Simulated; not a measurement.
# Timings for Ge2SiH3Cl: HF and r²SCAN

Ge2SiH3Cl has 7 atoms, and is taken here as neutral and with spin multiplicity 1. A run at the r²SCAN-D4/def2-SVP level (115 basis functions) finished in 1.9 s, on 2 threads of an Intel Xeon 6975P-C (Granite Rapids). Every run below took under ten seconds.

Neighbour distances: Ge–Ge 2.98 Å, Ge–Cl 2.39 Å, Ge–Si 2.42 Å, Si–H 1.47 to 1.48 Å. No bond of normal length joins Ge2SiH2Cl and H, which come within 2.01 Å. Single points, computed with an electronic-structure code. Hardware for each run: 2 threads of an Intel Xeon 6975P-C (Granite Rapids).

| Method | Basis | Energy (hartree) | HOMO–LUMO gap (eV) | Wall time | Notes |
| --- | --- | --- | --- | --- | --- |
| r²SCAN-D4 | def2-SVP (115 functions) | −4904.69960 | 2.65 | 1.9 s | no search from other starts |
| HF | STO-3G (57 functions) | −4845.39843 | – | 0.44 s |  |

No ratio is drawn from the two times, since the runs differ in settings.

The r²SCAN-D4/def2-SVP run was launched with `dft run input.yaml --threads 2 --pin off --max-ram 4350MiB --events-out events.jsonl --progress --plain --runs-dir runs`.

Times are wall-clock times, each measured once on a host shared with other jobs, which makes it rough. The times of the program are those of a development build of December 2026. Unless noted, its times include a search for a lower state from other starts. Results belong to these settings; their convergence is not shown here.
